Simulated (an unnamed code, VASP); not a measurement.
The cost of calculations on CuBSe2

The system is a crystal of composition CuBSe2. A run at the PBE0 level (8 atoms, 2×2×2 k mesh) took 10 min in VASP, with 1 MPI rank on an AMD EPYC 7R13 (Zen 3).

Starting cell: 8 atoms, space group I-42d, edges of 6.666 Å, angles of 132°, 132° and 70.2°, 20.03 Å³ per atom. Relaxation of cell and atoms, computed with the unnamed code. Settings: plane waves to 420 eV with PAW; a 6×6×6 k mesh; no spin polarisation; PBE. Result: relaxed volume 17.25 Å³/atom, gap 1.48 eV.

Another cell: 8 atoms, space group I-42d, edges of 5.288, 5.288 and 6.387 Å, angles of 65.5°, 65.5° and 90°, 18.10 Å³ per atom. Single point with forces, stress and fields on a grid, computed with VASP 6.6.1. Settings: plane waves to 520 eV with PAW (B, Cu, Se); a 2×2×2 k mesh; no spin polarisation. PBE0 took 10 min with 1 MPI rank on an AMD EPYC 7R13 (Zen 3). Result: gap 2.99 eV, pressure −5.8 GPa, largest force 1.862 eV/Å.

The forces show that the atoms are well away from equilibrium. The time of PBE0 includes a first step with PBE, which took 26 s. A busy host probably lengthened the run of PBE0.

Each step of the PBE0 run was launched with:
    mpirun -np 1 vasp_std > vasp.out

Each time is the wall time of a single run on a host shared with other jobs, which makes it rough. Gaps are read on the k mesh, which can miss the band edges. Results belong to these settings; their convergence is not shown here.
